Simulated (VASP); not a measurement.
Rb2CoF6: results and run times by method

The system is a crystal of composition Rb2CoF6. A run at the r²SCAN+U level (9 atoms, 4×4×4 k mesh) needed 10 min in VASP, with 1 MPI rank on an AMD EPYC (Zen 5).

Cell: 9 atoms, space group Fm-3m, edges of 5.982 Å, angles of 60°, 16.82 Å³ per atom. Single points with forces, stress and populations, run with VASP 6.6.1. Settings: spin-polarised.

Method    Basis                       k mesh  Gap (eV)  Pressure (GPa)  Largest force (eV/Å)  Net moment (μB)  Wall time  Hardware                           Notes
PBE+U     PAW (Co, F, Rb_sv), 600 eV  6×6×6   none      17.7            5.019                 1.00             5.7 min    1 MPI rank, AMD EPYC 9R14 (Zen 4)  U = 3.32 eV on Co
r²SCAN+U  PAW (Co, F, Rb_sv), 660 eV  4×4×4   none      16.1            5.010                 1.00             10 min     1 MPI rank, AMD EPYC (Zen 5)       U = 1 eV on Co; also fields on a grid

No cost ratio is given, since the runs differ in hardware and settings. The forces show that the atoms are well away from equilibrium. The time of r²SCAN+U includes a first step with PBE, which took 2.9 min.

Each step of the r²SCAN+U run was launched with:
    mpirun -np 1 vasp_std > vasp.out

Times are wall-clock times, each measured once on a host shared with other jobs, which makes it rough. Results belong to these settings; their convergence is not shown here.
